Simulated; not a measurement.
# How long does HSE06 take for Be32SiS32?

The system is a supercell of composition Be32SiS32. A run at the HSE06 level (65 atoms, 1×1×1 shifted k mesh) took 2.0 min, on 8 threads of an Arm Neoverse V1.

Cell: 65 atoms, edges of 9.676 Å, angles of 90°, 13.94 Å³ per atom. Single point with forces, populations and analysis of states, run with an electronic-structure code. Settings: plane waves to 420 eV with PAW; a 1×1×1 shifted k mesh; no spin polarisation; symmetry off. HSE06 took 2.0 min on 8 threads of an Arm Neoverse V1. Result: largest force 0.250 eV/Å.

At one k point in this cell, the results of HSE06 may be off.

Starting cell: 65 atoms, edges of 9.676 Å, angles of 90°, 13.94 Å³ per atom. Its atoms' positions may differ from those above. Relaxation of the atoms, computed with an electronic-structure code. Further output: populations. Settings: plane waves to 420 eV with PAW; a 1×1×1 shifted k mesh; no spin polarisation; symmetry off. PBEsol took 38 s on 8 threads of an AMD EPYC 9R45 (Zen 5). Result: gap 1.38 eV.

The HSE06 run was launched with `dft run in.yaml --threads 8 --pin off --max-ram 13300MiB --runs-dir r --events-out ev --progress --plain`.

Each time is the wall time of a single run on a shared host, where other jobs can slow it. The times of the program are those of a development build of December 2026. Gaps lie between the cell's highest filled and lowest empty level on the k mesh. Results belong to these settings; their convergence is not shown here.
